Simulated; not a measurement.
The cost of calculations on SiNHSO

SiNHSO (SMILES O=[Si]1NS1) has 5 atoms, and is taken here as neutral and with spin multiplicity 1. A run at the CCSD(T)/def2-TZVPP level (160 basis functions) took 52 s, on 1 thread of an Arm Neoverse V1.

Neighbour distances include: Si–S 2.06 Å, N–S 1.97 Å, Si–O 1.52 Å, Si–N 1.71 Å. Single points, run with an electronic-structure code. Each run used 1 thread of an Arm Neoverse V1.

Method   Basis                       Energy (hartree)  Correlation energy (hartree)  HOMO–LUMO gap (eV)  Dipole (D)  Wall time  Notes
PBE0     def2-TZVPD (175 functions)  −817.93375        –                             4.83                3.16        7.2 s      also forces
CCSD(T)  def2-TZVPP (160 functions)  −817.18884        −0.77652                      –                   –           52 s       12 frozen orbitals

No ratio is drawn from the two times, since the runs differ in settings.

Another geometry was used too. Neighbour distances include: Si–S 2.11 Å, N–S 1.88 Å, Si–O 1.50 Å, Si–N 1.70 Å. Single point, computed with an electronic-structure code. Settings: def2-SVP (69 functions); no search from other starts. r²SCAN-D4 took 1.9 s on 1 thread of an Arm Neoverse V1. Result: energy −817.80408 hartree.

The CCSD(T)/def2-TZVPP run was launched with:
    dft run input.yaml --threads 1 --pin off --max-ram 2610MiB --events-out events.jsonl --progress --plain --runs-dir runs

Each time is the wall time of a single run on a host shared with other jobs, which makes it rough. The program was a development build of December 2026, and later builds may differ in speed. Unless noted, its times include a search for a lower state from other starts. The results hold for the settings shown, and need not be converged.
